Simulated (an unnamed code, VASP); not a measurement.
# How long does HSE06 take for Ga2SbP?

The system is a crystal of composition Ga2SbP. A run at the HSE06 level (8 atoms, 4×4×2 k mesh) finished in 3.7 min in the unnamed code, on 4 threads of an Arm Neoverse V1.

Cell: 8 atoms, space group Cm, edges of 7.066, 7.066 and 7.101 Å, angles of 99.6°, 99.6° and 33.7°, 24.20 Å³ per atom. Single points with forces, stress and bands on a path, computed with the unnamed code. Settings: no spin polarisation. Each one ran with 4 threads of an Arm Neoverse V1.

| Method | Basis | k mesh | Gap (eV) | Pressure (GPa) | Largest force (eV/Å) | Wall time | Notes |
| --- | --- | --- | --- | --- | --- | --- | --- |
| PBE | PAW, 420 eV | 6×6×4 | 0.36 | 2.2 | 0.056 | 28 s |  |
| r²SCAN | PAW, 500 eV | 6×6×4 | 0.69 | 0.0 | 0.001 | 34 s |  |
| HSE06 | PAW, 420 eV | 4×4×2 | 1.08 | 0.3 | 0.056 | 3.7 min | also fields on a grid |
| PBE0 | PAW, 420 eV | 4×4×2 | 1.71 | 0.1 | 0.058 | 3.7 min | also fields on a grid |

No ratio to PBE is drawn for r²SCAN, HSE06 or PBE0, since the runs differ in settings.

Starting cell: 8 atoms, space group Cm, edges of 7.983, 7.983 and 7.159 Å, angles of 117.1°, 117.1° and 30°, 25.15 Å³ per atom. Relaxation of cell and atoms, computed with VASP 6.6.1. Settings: plane waves to 550 eV with PAW (Ga_d, P, Sb); a 6×6×4 k mesh; no spin polarisation; r²SCAN. Result: relaxed volume 24.31 Å³/atom, gap 0.35 eV.

r²SCAN includes a first relaxation with PBE.

The HSE06 run was launched with `dft run input.yaml --threads 4 --pin off --max-ram 6451MiB --backend cpu --events-out ev --progress --plain --runs-dir out`.

Each time is the wall time of a single run on a host shared with other jobs, which makes it rough. The unnamed code was a development build of December 2026, and later builds may differ in speed. Gaps are read on the k mesh, which can miss the band edges. The results hold for the settings shown, and need not be converged.
